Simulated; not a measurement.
# How long does CCSD(T) take for C3H4N?

C3H4N has 8 atoms, and is taken here with a charge of −1 and with spin multiplicity 1. A run at the CCSD(T)/def2-TZVPPD level (216 basis functions) finished in 87 s, on 2 threads of an Arm Neoverse V2. Every run below took under five minutes.

Neighbour distances: C–N 1.30 to 1.49 Å, C–C 1.24 Å, N–H 1.01 Å, C–H 1.07 to 1.10 Å. Single points, run with an electronic-structure code. Settings: def2-TZVPPD (216 functions). Hardware for each run: 2 threads of an Arm Neoverse V2.

| Method | Energy (hartree) | Correlation energy (hartree) | HOMO–LUMO gap (eV) | Wall time | Notes |
| --- | --- | --- | --- | --- | --- |
| PBE-D4 | −171.19647 | – | – | 2.3 s |  |
| r²SCAN-D4 | −171.30319 | – | – | 4.5 s |  |
| B3LYP-D4 | −171.42444 | – | – | 3.3 s |  |
| PBE0-D4 | −171.19913 | – | 3.37 | 2.8 s |  |
| ωB97M-V | −171.33317 | – | – | 11 s |  |
| CCSD(T) | −171.03861 | −0.76242 | – | 87 s | 4 frozen orbitals |

On like hardware and at like settings, r²SCAN-D4 took about 2.0 times as long as PBE-D4, ωB97M-V about 4.5 times and CCSD(T) about 37 times. The highest filled level lies above zero in at least one run, where the extra charge is then held only by the finite basis.

The CCSD(T) run was launched with `dft run in.yaml --threads 2 --pin off --events-out ev --progress --plain --max-ram 4352MiB`.

Each time is the wall time of a single run on a host shared with other jobs, which makes it rough. The program was a development build of December 2026, and later builds may differ in speed. Unless noted, its times include a search for a lower state from other starts. The results hold for the settings shown, and need not be converged.
